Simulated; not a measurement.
# Timings for C3H3B: r²SCAN, CCSD(T) and more

C3H3B (SMILES [BH+]C#C[CH2]) has 7 atoms, and is taken here with a charge of +1 and with spin multiplicity 2. A run at the CCSD(T)/def2-SVP level (71 basis functions) took 26 s, on 1 thread of an AMD EPYC (Zen 3). Every run below took under a minute.

Neighbour distances: C–C 1.26 to 1.34 Å, B–C 1.41 Å, C–H 1.10 Å, B–H 1.18 Å. Single points, run with an electronic-structure code. Settings: unrestricted. Each run used 1 thread of an AMD EPYC (Zen 3).

| Method | Basis | Energy (hartree) | Correlation energy (hartree) | Wall time | Notes |
| --- | --- | --- | --- | --- | --- |
| PBE0 | def2-TZVPD (175 functions) | −140.40726 | – | 19 s | also forces |
| MP2 | def2-TZVPP (166 functions) | −140.18077 | −0.47229 | 25 s | 4 frozen orbitals |
| CCSD(T) | def2-SVP (71 functions) | −140.01064 | −0.45974 | 26 s | 4 frozen orbitals |

No ratio to PBE0/def2-TZVPD is drawn for MP2/def2-TZVPP or CCSD(T)/def2-SVP, since the runs differ in settings. ⟨S²⟩ of the unrestricted determinant reaches 1.05, against 0.75 for a pure spin state.

Another geometry was used too. Neighbour distances: C–C 1.27 to 1.31 Å, B–C 1.40 Å, C–H 1.09 Å, B–H 1.15 Å. Single point, run with an electronic-structure code. Settings: def2-SVP (71 functions); unrestricted; no search from other starts. r²SCAN-D4 took 6.0 s on 1 thread of an AMD EPYC (Zen 3). Result: energy −140.34763 hartree.

The CCSD(T)/def2-SVP run was launched with `dft run input.yaml --threads 1 --pin off --max-ram 2610MiB --events-out events.jsonl --progress --plain --runs-dir runs`.

Times are wall-clock times, each measured once on a host shared with other jobs, which makes it rough. The program was a development build of December 2026, and later builds may differ in speed. Unless noted, its times include a search for a lower state from other starts. The results hold for the settings shown, and need not be converged.
